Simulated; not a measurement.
# What r²SCAN and CCSD(T) cost for LiBeNO3

LiBeNO3 has 6 atoms, and is taken here as neutral and with spin multiplicity 1. A run at the CCSD(T)/def2-TZVPP level (162 basis functions) finished in 45 s, on 2 threads of an Arm Neoverse V2. Every run below took under a minute.

Neighbour distances: N–O 1.22 to 1.32 Å, Be–O 1.37 to 1.55 Å, Li–O 1.72 to 2.03 Å, Li–Be 2.34 Å. Single points, computed with an electronic-structure code. Each run used 2 threads of an Arm Neoverse V2.
- PBE0 (def2-TZVPD, 196 functions; also forces): 3.6 s; energy −302.53979 hartree, HOMO–LUMO gap 5.01 eV, dipole 2.55 D
- CCSD(T) (def2-TZVPP, 162 functions; 4 frozen orbitals): 45 s; energy −302.35333 hartree, correlation energy −1.06310 hartree

No cost ratio is given, since the runs differ in settings.

Another geometry was used too. Neighbour distances: N–O 1.23 to 1.26 Å, Be–O 1.35 to 1.58 Å, Li–O 1.69 to 1.90 Å, Li–Be 2.41 Å. Single point, computed with an electronic-structure code. Settings: def2-SVP (74 functions); no search from other starts. r²SCAN-D4 took 1.2 s on 2 threads of an Arm Neoverse V2. Result: energy −302.36747 hartree.

The CCSD(T)/def2-TZVPP run was launched with `dft run input.yaml --threads 2 --pin off --max-ram 4350MiB --events-out events.jsonl --progress --plain --runs-dir runs`.

Each time is the wall time of a single run on a shared host, where other jobs can slow it. The program was a development build of December 2026, and later builds may differ in speed. Unless noted, its times include a search for a lower state from other starts. The results hold for the settings shown, and need not be converged.
